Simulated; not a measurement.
# The cost of calculations on PbSe2

PbSe2 has 3 atoms, and is taken here as neutral and with spin multiplicity 1. A run at the CCSD(T)/def2-TZVPP level (146 basis functions) needed 7.0 s, on 4 threads of an AMD EPYC 7B13 (Zen 3), building on an earlier run.

Neighbour distances: Pb–Se 2.38 Å. Single points, run with an electronic-structure code. Settings: no search from other starts; core potential; started from an earlier run. Each one ran with 4 threads of an AMD EPYC 7B13 (Zen 3).

| Method | Basis | Energy (hartree) | Correlation energy (hartree) | HOMO–LUMO gap (eV) | Wall time | Notes |
| --- | --- | --- | --- | --- | --- | --- |
| PBE-D4 | def2-TZVP (146 functions) | −4995.35843 | – | 2.15 | 1.4 s | also forces |
| r²SCAN-D4 | def2-TZVP (146 functions) | −4996.10506 | – | 2.47 | 2.1 s |  |
| PBE0-D4 | def2-TZVP (146 functions) | −4995.46977 | – | 3.90 | 1.8 s |  |
| r²SCANh-D4 | def2-TZVP (146 functions) | −4996.07260 | – | 3.12 | 2.7 s |  |
| ωB97M-V | def2-TZVP (146 functions) | −4995.68588 | – | 7.73 | 4.4 s |  |
| CCSD(T) | def2-TZVPP (146 functions) | −4992.49401 | −0.92634 | – | 7.0 s | 22 frozen orbitals |

No ratio to PBE-D4/def2-TZVP is drawn for the higher levels, since the runs differ in settings.

The CCSD(T)/def2-TZVPP run was launched with `dft run in.yaml --threads 4 --pin off --events-out ev --progress --plain --max-ram 3916MiB`.

Times are wall-clock times, each measured once on a host shared with other jobs, which makes it rough. The program was a development build of December 2026, and later builds may differ in speed. The results hold for the settings shown, and need not be converged.
